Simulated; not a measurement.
# Timings for C2H9InN: r²SCAN, CCSD(T) and more

C2H9InN (SMILES C[NH2+][InH][CH3]) has 13 atoms, and is taken here with a charge of +1 and with spin multiplicity 1. A run at the CCSD(T)/def2-SVP level (113 basis functions) took 16 s, on 2 threads of an Arm Neoverse V1.

Neighbour distances include: In–N 2.40 Å, In–C 2.16 Å, C–N 1.50 Å, In–H 1.72 Å. Single points, computed with an electronic-structure code. Settings: core potential. Each one ran with 2 threads of an Arm Neoverse V1.
- MP2 (def2-TZVPP, 269 functions; 7 frozen orbitals): 7.5 s; energy −325.33894 hartree, correlation energy −0.86037 hartree
- CCSD(T) (def2-SVP, 113 functions; 7 frozen orbitals): 16 s; energy −324.94977 hartree, correlation energy −0.62928 hartree

No ratio is drawn from the two times, since the runs differ in settings.

Another geometry was used too. Neighbour distances include: In–N 2.41 Å, In–C 2.23 Å, C–N 1.47 Å, In–H 1.75 Å. Single point, computed with an electronic-structure code. Settings: def2-SVP (113 functions); no search from other starts; core potential. r²SCAN-D4 took 2.1 s on 2 threads of an Arm Neoverse V1. Result: energy −326.15552 hartree.

The CCSD(T)/def2-SVP run was launched with `dft run input.yaml --threads 2 --pin off --max-ram 4350MiB --events-out events.jsonl --progress --plain --runs-dir runs`.

Times are wall-clock times, each measured once on a shared host, where other jobs can slow it. The times of the program are those of a development build of December 2026. Unless noted, its times include a search for a lower state from other starts. Results belong to these settings; their convergence is not shown here.
